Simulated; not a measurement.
# How long does r²SCAN take for C4H5ClO?

C4H5ClO (SMILES O=CC=CCCl) has 11 atoms, and is taken here as neutral and with spin multiplicity 1. A run at the r²SCAN-D4/def2-SVP level (113 basis functions) finished in 1.8 s, on 2 threads of an Arm Neoverse V2. Every run below took under ten seconds.

Neighbour distances: C–Cl 1.80 Å, C–O 1.20 Å, C–C 1.34 to 1.48 Å, C–H 1.08 to 1.10 Å. Single points, computed with an electronic-structure code. Each one ran with 2 threads of an Arm Neoverse V2.
- r²SCAN-D4 (def2-SVP, 113 functions; no search from other starts): 1.8 s; energy −690.34221 hartree
- HF (STO-3G, 39 functions): 0.16 s; energy −680.87997 hartree

No ratio is drawn from the two times, since the runs differ in settings.

The r²SCAN-D4/def2-SVP run was launched with `dft run input.yaml --threads 2 --pin off --max-ram 4350MiB --events-out events.jsonl --progress --plain --runs-dir runs`.

Each time is the wall time of a single run on a host shared with other jobs, which makes it rough. The program was a development build of December 2026, and later builds may differ in speed. Unless noted, its times include a search for a lower state from other starts. The results hold for the settings shown, and need not be converged.
